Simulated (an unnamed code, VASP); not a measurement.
How long does r²SCAN take for LuFe2O4?

The system is a periodic cell of composition LuFe2O4. A run at the r²SCAN+U level (7 atoms, 6×6×2 shifted k mesh) finished in 6.9 min in the unnamed code, on 1 thread of an Intel Xeon 6975P-C (Granite Rapids).

Cell: 7 atoms, space group P1, edges of 3.442, 3.478 and 8.892 Å, angles of 101.5°, 89.4° and 117.4°, 13.17 Å³ per atom. Single point with forces and stress, run with the unnamed code. Settings: plane waves to 500 eV with PAW; a 6×6×2 shifted k mesh; spin-polarised. r²SCAN+U (U = 5.65 eV on Fe) took 6.9 min on 1 thread of an Intel Xeon 6975P-C (Granite Rapids). Result: pressure −2.7 GPa, net moment 1.00 μB.

The cell is the same as above. Single point with forces, stress, populations and fields on a grid, run with VASP 6.6.1. Settings: plane waves to 600 eV with PAW (Fe, Lu, O); a 6×6×2 shifted k mesh; spin-polarised; LDA+U (U = 5.65 eV on Fe). Result: no gap, pressure −12.0 GPa, largest force 2.589 eV/Å, net moment 0.47 μB.

The forces show that the atoms are well away from equilibrium.

The r²SCAN+U run was launched with:
    dft run input.yaml --threads 1 --pin off --max-ram 2560MiB --backend cpu --events-out ev --progress --plain --runs-dir out

Each time is the wall time of a single run on a shared host, where other jobs can slow it. The unnamed code was a development build of December 2026, and later builds may differ in speed. With spin, its times can include a search for a lower state. Results belong to these settings; their convergence is not shown here.
